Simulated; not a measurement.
# CH5BFP at 2 levels of theory: results, times and hardware

CH5BFP (SMILES FCBP) has 9 atoms, and is taken here as neutral and with spin multiplicity 1. A geometry optimisation at the BHLYP-D4/def2-SVP level (85 basis functions) took 37 s, on 1 thread of an Intel Xeon 6975P-C (Granite Rapids).

Neighbour distances at the start include: B–P 1.88 Å, C–F 1.34 Å, B–C 1.57 Å, P–H 1.48 to 1.51 Å. Geometry optimisations, run with an electronic-structure code.

| Method | Basis | Energy (hartree) | Dipole (D) | Wall time | Hardware |
| --- | --- | --- | --- | --- | --- |
| PBE | 6-31G* (74 functions) | −506.74845 | 1.49 | 90 s | 1 thread, AMD EPYC (Zen 3) |
| BHLYP-D4 | def2-SVP (85 functions) | −506.82862 | 1.72 | 37 s | 1 thread, Intel Xeon 6975P-C (Granite Rapids) |

No ratio is drawn from the two times, since the runs differ in hardware and settings.

The BHLYP-D4/def2-SVP run was launched with `dft run input.yaml --threads 1 --pin off --max-ram 2048MiB --backend cpu --events-out ev --progress --plain --runs-dir out`.

Times are wall-clock times, each measured once on a shared host, where other jobs can slow it. The program was a development build of December 2026, and later builds may differ in speed. Unless noted, its times include a search for a lower state from other starts. The results hold for the settings shown, and need not be converged.
